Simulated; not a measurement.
# SiH2O2F at 6 levels of theory: results, times and hardware

SiH2O2F (SMILES [O-][SiH](O)F) has 6 atoms, and is taken here with a charge of −1 and with spin multiplicity 1. A run at the CCSD(T)/def2-TZVPPD level (202 basis functions) needed 84 s, on 2 threads of an Arm Neoverse V2. Every run below took under five minutes.

Neighbour distances: Si–F 1.64 Å, Si–O 1.55 to 1.69 Å, Si–H 1.51 Å, O–H 0.96 Å. Single points, run with an electronic-structure code. Settings: def2-TZVPPD (202 functions). Each one ran with 2 threads of an Arm Neoverse V2.
- PBE-D4: 1.8 s; energy −540.93218 hartree
- r²SCAN-D4: 4.0 s; energy −541.19321 hartree
- B3LYP-D4: 3.3 s; energy −541.36174 hartree
- PBE0-D4: 2.8 s; energy −540.95206 hartree, HOMO–LUMO gap 5.90 eV
- ωB97M-V: 9.0 s; energy −541.24899 hartree
- CCSD(T) (8 frozen orbitals): 84 s; energy −540.49176 hartree, correlation energy −0.90965 hartree

On like hardware and at like settings, r²SCAN-D4 took about 2.2 times as long as PBE-D4, ωB97M-V about 5.0 times and CCSD(T) about 46 times.

The CCSD(T) run was launched with `dft run in.yaml --threads 2 --pin off --events-out ev --progress --plain --max-ram 4352MiB`.

Each time is the wall time of a single run on a host shared with other jobs, which makes it rough. The program was a development build of December 2026, and later builds may differ in speed. Unless noted, its times include a search for a lower state from other starts. The results hold for the settings shown, and need not be converged.
